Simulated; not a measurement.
# The cost of calculations on SiH4S2

SiH4S2 has 7 atoms, and is taken here as neutral and with spin multiplicity 1. A run at the CCSD(T)/def2-TZVPP level (182 basis functions) needed 51 s, on 2 threads of an Intel Xeon at 2.5 GHz.

Neighbour distances: S–S 2.14 Å, Si–S 2.22 Å, S–H 1.34 Å, Si–H 1.51 Å. Single points, run with an electronic-structure code. Settings: def2-TZVPP (182 functions). Hardware for each run: 2 threads of an Intel Xeon at 2.5 GHz.
- PBE-D4: 3.8 s; energy −1087.77867 hartree
- r²SCAN-D4: 6.5 s; energy −1088.18084 hartree
- B3LYP-D4: 6.0 s; energy −1088.33228 hartree
- PBE0-D4: 5.0 s; energy −1087.86430 hartree, HOMO–LUMO gap 3.85 eV
- ωB97M-V: 13 s; energy −1088.18052 hartree
- CCSD(T) (15 frozen orbitals): 51 s; energy −1086.85826 hartree, correlation energy −0.57350 hartree

At the same numerical settings on the same kind of machine, r²SCAN-D4 took about 1.7 times as long as PBE-D4, ωB97M-V about 3.3 times and CCSD(T) about 14 times.

The CCSD(T) run was launched with `dft run in.yaml --threads 2 --pin off --events-out ev --progress --plain --max-ram 4352MiB`.

Times are wall-clock times, each measured once on a shared host, where other jobs can slow it. The times of the program are those of a development build of December 2026. Unless noted, its times include a search for a lower state from other starts. The results hold for the settings shown, and need not be converged.
